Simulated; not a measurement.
The cost of calculations on AlBSiH5

AlBSiH5 has 8 atoms, and is taken here as neutral and with spin multiplicity 2. A run at the B3LYP-D4/def2-TZVPP level (185 basis functions) finished in 5.5 s, on 2 threads of an Arm Neoverse V2. Every run below took under a minute.

Neighbour distances include: Al–Si 2.35 Å, B–Si 2.18 Å, Al–B 2.11 Å, Si–H 1.66 Å. Single points, computed with an electronic-structure code. Settings: def2-TZVPP (185 functions); unrestricted. Hardware for each run: 2 threads of an Arm Neoverse V2.

Method     Energy (hartree)  Wall time
PBE-D4     −559.39131        3.6 s
r²SCAN-D4  −559.64884        10 s
B3LYP-D4   −559.77728        5.5 s
PBE0-D4    −559.44855        4.9 s
ωB97M-V    −559.64520        18 s

No ratio to PBE-D4 is drawn for the higher levels, because of searches for a lower state.

The B3LYP-D4 run was launched with:
    dft run in.yaml --threads 2 --pin off --events-out ev --progress --plain --max-ram 4352MiB

Times are wall-clock times, each measured once on a shared host, where other jobs can slow it. The times of the program are those of a development build of December 2026. Unless noted, its times include a search for a lower state from other starts. The results hold for the settings shown, and need not be converged.
